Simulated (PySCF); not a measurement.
What PBE0 and B3LYP cost for C2H12Si4

C2H12Si4 (SMILES C=C[Si]([SiH3])([SiH3])[SiH3]) has 18 atoms, and is taken here as neutral and with spin multiplicity 1. An NMR calculation at the B3LYP/pcSseg-1 level (190 basis functions) needed 21 s in PySCF, on 1 thread of an Intel Xeon 6975P-C (Granite Rapids).

Neighbour distances include: Si–Si 2.34 Å, Si–C 1.89 Å, C–C 1.34 Å, Si–H 1.50 Å. NMR calculations, computed with PySCF 2.14.0 (with in-house routines). Settings: pcSseg-1 (190 functions); density fitting. Each run used 1 thread of an Intel Xeon 6975P-C (Granite Rapids).

Method  Mean C shielding (ppm)  Mean H shielding (ppm)  HOMO–LUMO gap (eV)  Wall time  Notes
B3LYP   36.5                    27.12                   6.18                21 s
PBE0    41.7                    26.91                   6.55                29 s       also field gradients and fields on a grid

No cost ratio is given, since the runs differ in settings.

Times are wall-clock times, each measured once on a host shared with other jobs, which makes it rough. The results hold for the settings shown, and need not be converged.
